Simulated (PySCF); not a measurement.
# What TPSS and CAM-B3LYP cost for C10H10Lu

C10H10Lu has 21 atoms, and is taken here with a charge of +1 and with spin multiplicity 1. A run at the CAM-B3LYP level (223 basis functions) took 56 s in PySCF, on 4 threads of an Arm Neoverse V1, building on an earlier run. Every run below took under five minutes.

Neighbour distances: Lu–C 2.53 to 2.55 Å, C–C 1.42 to 1.43 Å, C–H 1.09 Å. Single points with forces, computed with PySCF 2.14.0. Settings: Lu lcecp-1-SVP with ECP60, C def2-SVP, H def2-SVP (223 functions); density fitting; 14 f electrons in the core, outside the multiplicity; started from an earlier run. Each run used 4 threads of an Arm Neoverse V1.

| Method | Energy (hartree) | HOMO–LUMO gap (eV) | Wall time |
| --- | --- | --- | --- |
| TPSS | −426.72777 | 3.54 | 38 s |
| HF | −423.63963 | 9.71 | 13 s |
| CAM-B3LYP | −426.36914 | 7.10 | 56 s |
| TPSSh | −426.68617 | 4.26 | 1.9 min |

No ratio to TPSS is drawn for CAM-B3LYP or TPSSh, because of a start from an earlier run.

The CAM-B3LYP run was launched with `OMP_NUM_THREADS=4 python run.py`.

Times are wall-clock times, each measured once on a host shared with other jobs, which makes it rough. Results belong to these settings; their convergence is not shown here.
